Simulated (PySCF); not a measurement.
# CH3B (CH2BH): what the fields show

```yaml
atoms:
  - { symbol: B, position_ang: [0.8085, 0.0032, 0.2080] }
  - { symbol: C, position_ang: [-0.5388, -0.0005, -0.1086] }
  - { symbol: H, position_ang: [1.9657, 0.0067, 0.4803] }
  - { symbol: H, position_ang: [-1.2330, 0.7539, 0.2771] }
  - { symbol: H, position_ang: [-0.9850, -0.7576, -0.7624] }
```

Geometry: PBE0-D3(BJ)/def2-SVP.

Method: PBE0/def2-SVP in PySCF 2.14.

[The picture that belongs here is missing.]

Figure 1. Isosurface of the ELF at 0.85 (orange), seen at a tilt. Core shells and regions of very low density are left out.

> What do the ELF domains correspond to?

The surface consists of one region between bonded B–C atoms (shared pairs) and three regions around hydrogen nuclei. Profiles from the grid: C–B (1.38 Å): the ELF peaks at about 0.95 between the atoms; a shared electron pair. C–H (1.10 Å): the ELF climbs to about 1 towards the hydrogen, as it does in any bond to H; a covalent bond by its length.

[The picture that belongs here is missing.]

Figure 2. The molecular electrostatic potential painted on the density surface at 0.004 e/bohr³, seen at a tilt; red is negative and blue positive. The bare structure is drawn below in the same view.

> Which sites attract a positive test charge, and which a negative one?

A positive charge is drawn to the negative regions and a negative charge to the positive ones. The most negative region (about −1.3 V, or −30 kcal/mol for a unit charge) lies over the π face of C2, the most positive (about +2.6 V, or +60 kcal/mol for a unit charge) over B1.

> What dipole moment does the calculation give?

Its dipole moment is 0.46 D.

[The picture that belongs here is missing.]

Figure 3. Three frontier orbitals at ±0.1 Å⁻³ᐟ² (red and blue are the two phases), in no order.

> Order the three orbitals by energy and name them.

B is the HOMO−1 (−11.02 eV). It lies mainly on C2 (40 %), B1 (30 %), H3 (15 %), H4 (5 %) and H5 (5 %); it is symmetric in the molecular plane (an in-plane orbital: σ, lone-pair or in-plane π type). A is the HOMO (−6.63 eV). Its weight (Hirshfeld) is mainly on C2 (50 %) and B1 (40 %); it changes sign across the molecular plane (π type); π-bonding across B1–C2. C is the LUMO (−1.37 eV). Its weight (Hirshfeld) is mainly on B1 (70 %), C2 (15 %) and H3 (10 %); it is symmetric in the molecular plane (an in-plane orbital: σ, lone-pair or in-plane π type).

> What is the HOMO–LUMO gap?

5.26 eV between the orbital energies.

Run time: the PBE0/pcSseg-1 NMR shielding run behind this (5 atoms in its input) took 3.2 s of wall time on one thread (processor not recorded).
